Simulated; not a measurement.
# What PBE and r²SCAN cost for Fe5Si3

The system is a crystal of composition Fe5Si3. A run at the r²SCAN level (16 atoms, 6×6×7 k mesh) finished in 4.0 min, on 1 thread of an Intel Xeon Platinum 8488C (Sapphire Rapids), building on an earlier run. Every run below took under five minutes.

Starting cell: 16 atoms, space group P6_3/mcm, edges of 6.742, 6.742 and 4.708 Å, angles of 90°, 90° and 120°, 11.58 Å³ per atom. Relaxation of cell and atoms, run with an electronic-structure code. Further output: populations. Settings: plane waves to 420 eV with PAW; a 3×3×4 k mesh; spin-polarised. PBE took 71 s on 4 threads of an Arm Neoverse V1. Result: relaxed volume 11.34 Å³/atom, no gap, net moment 14.99 μB.

Another cell: 16 atoms, space group P6_3/mcm, edges of 6.808, 6.808 and 4.759 Å, angles of 90°, 90° and 120°, 11.94 Å³ per atom. Single point with forces, stress, DOS, Bader charges, populations and fields on a grid, computed with an electronic-structure code. Settings: plane waves to 500 eV with PAW; a 6×6×7 k mesh; no spin polarisation; started from an earlier run. r²SCAN took 4.0 min on 1 thread of an Intel Xeon Platinum 8488C (Sapphire Rapids). Result: no gap, pressure −23.5 GPa, largest force 0.467 eV/Å.

The r²SCAN run was launched with `dft run input.yaml --threads 1 --pin off --max-ram 2560MiB --backend cpu --events-out ev --progress --plain --runs-dir out`.

Times are wall-clock times, each measured once on a host shared with other jobs, which makes it rough. The times of the program are those of a development build of December 2026. With spin, its times can include a search for a lower state. The results hold for the settings shown, and need not be converged.
